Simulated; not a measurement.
# The cost of calculations on CO2Pd

CO2Pd has 4 atoms, and is taken here as neutral and with spin multiplicity 3, which need not be its ground state. A run at the PBE0-D4/def2-SVPD level (100 basis functions) took 28 s, on 4 threads of an Intel Xeon Platinum 8488C (Sapphire Rapids). Every run below took under five minutes.

Neighbour distances: C–O 1.15 to 1.16 Å. No bond of normal length joins CO2 and Pd, which come within 3.04 Å. Single points, run with an electronic-structure code. Settings: unrestricted; core potential. Each one ran with 4 threads of an Intel Xeon Platinum 8488C (Sapphire Rapids).

| Method | Basis | Energy (hartree) | Wall time | Notes |
| --- | --- | --- | --- | --- |
| LDA | def2-TZVPPD | −314.86472 | 17 s |  |
| PBE-D4 | def2-TZVPPD | −316.33777 | 25 s |  |
| r²SCAN-D4 | def2-TZVPPD | −316.45994 | 84 s |  |
| B3LYP-D4 | def2-TZVPPD | −316.56640 | 10 s |  |
| PBE0-D4 | def2-SVPD (100 functions) | −316.05837 | 28 s |  |
| ωB97M-V | def2-TZVPPD | −316.38526 | 32 s |  |
| B2PLYP | def2-TZVPPD | −316.30265 | 19 s | 3 frozen orbitals |

No ratio to PBE-D4/def2-TZVPPD is drawn for the higher levels, because of different settings or searches for a lower state.

The PBE0-D4/def2-SVPD run was launched with `dft run input.yaml --threads 4 --pin off --max-ram 10240MiB --backend cpu --events-out ev --progress --plain --runs-dir out`.

Each time is the wall time of a single run on a host shared with other jobs, which makes it rough. The program was a development build of December 2026, and later builds may differ in speed. Unless noted, its times include a search for a lower state from other starts. Results belong to these settings; their convergence is not shown here.
